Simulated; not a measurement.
How long does r²SCAN take for C4H7BOSi?

C4H7BOSi (SMILES OC1=CBC=C1[SiH3]) has 14 atoms, and is taken here as neutral and with spin multiplicity 1. A run at the r²SCAN-D4/def2-SVP level (137 basis functions) finished in 1.8 s, on 2 threads of an Intel Xeon 6975P-C (Granite Rapids).

Neighbour distances include: Si–C 1.88 Å, C–O 1.34 Å, C–C 1.34 to 1.51 Å, B–C 1.53 to 1.59 Å. Single points, run with an electronic-structure code. Hardware for each run: 2 threads of an Intel Xeon 6975P-C (Granite Rapids).

Method     Basis                     Energy (hartree)  HOMO–LUMO gap (eV)  Wall time  Notes
r²SCAN-D4  def2-SVP (137 functions)  −545.68435        1.90                1.8 s      no search from other starts
HF         STO-3G (46 functions)     −537.44823        –                   0.20 s

No cost ratio is given, since the runs differ in settings.

The r²SCAN-D4/def2-SVP run was launched with:
    dft run input.yaml --threads 2 --pin off --max-ram 5220MiB --events-out events.jsonl --progress --plain --runs-dir runs

Each time is the wall time of a single run on a host shared with other jobs, which makes it rough. The times of the program are those of a development build of December 2026. Unless noted, its times include a search for a lower state from other starts. The results hold for the settings shown, and need not be converged.
